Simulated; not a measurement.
# The cost of calculations on CH5BFN

CH5BFN (SMILES NCBF) has 9 atoms, and is taken here as neutral and with spin multiplicity 1. A run at the CCSD(T)/def2-TZVPP level (194 basis functions) finished in 66 s, on 2 threads of an Arm Neoverse V1. Every run below took under five minutes.

Neighbour distances include: B–F 1.33 Å, C–N 1.45 Å, B–C 1.55 Å, N–H 1.01 Å. Single points, run with an electronic-structure code. Each run used 2 threads of an Arm Neoverse V1.

| Method | Basis | Energy (hartree) | Correlation energy (hartree) | HOMO–LUMO gap (eV) | Dipole (D) | Wall time | Notes |
| --- | --- | --- | --- | --- | --- | --- | --- |
| BLYP-D4 | def2-TZVPP (194 functions) | −220.64071 | – | 4.01 | – | 2.1 s |  |
| revPBE-D4 | def2-TZVPP (194 functions) | −220.63570 | – | 4.07 | – | 2.2 s |  |
| B97M-V | def2-TZVPP (194 functions) | −220.65865 | – | 4.82 | – | 9.5 s |  |
| r²SCAN-D4 | def2-TZVPP (194 functions) | −220.57817 | – | 4.73 | 1.78 | 4.7 s | also forces |
| HSE06-D4 | def2-TZVPP (194 functions) | −220.44022 | – | 5.74 | – | 2.8 s |  |
| LC-ωPBE | def2-TZVPP (194 functions) | −220.56305 | – | 11.73 | – | 2.4 s |  |
| PBE0-D4 | def2-TZVPP (194 functions) | −220.45182 | – | 6.53 | – | 2.6 s |  |
| B2PLYP | def2-TZVPP (194 functions) | −220.53402 | – | – | – | 4.6 s | 4 frozen orbitals |
| MP2 | def2-QZVPP (378 functions) | −220.29449 | −0.79329 | – | – | 19 s | 4 frozen orbitals |
| RPA@PBE | def2-TZVPP (194 functions) | −220.63466 | −1.18553 | – | – | 4.9 s | 4 frozen orbitals |
| CCSD(T) | def2-TZVPP (194 functions) | −220.28152 | −0.79085 | – | – | 66 s | 4 frozen orbitals |

On like hardware and at like settings, B2PLYP/def2-TZVPP took about 2.2 times as long as BLYP-D4/def2-TZVPP, RPA@PBE/def2-TZVPP about 2.3 times and CCSD(T)/def2-TZVPP about 31 times. No ratio to BLYP-D4/def2-TZVPP is drawn for r²SCAN-D4/def2-TZVPP or MP2/def2-QZVPP, since the runs differ in settings.

The CCSD(T)/def2-TZVPP run was launched with `dft run in.yaml --threads 2 --pin off --events-out ev --progress --plain --max-ram 4352MiB`.

Times are wall-clock times, each measured once on a shared host, where other jobs can slow it. The times of the program are those of a development build of December 2026. Unless noted, its times include a search for a lower state from other starts. Results belong to these settings; their convergence is not shown here.
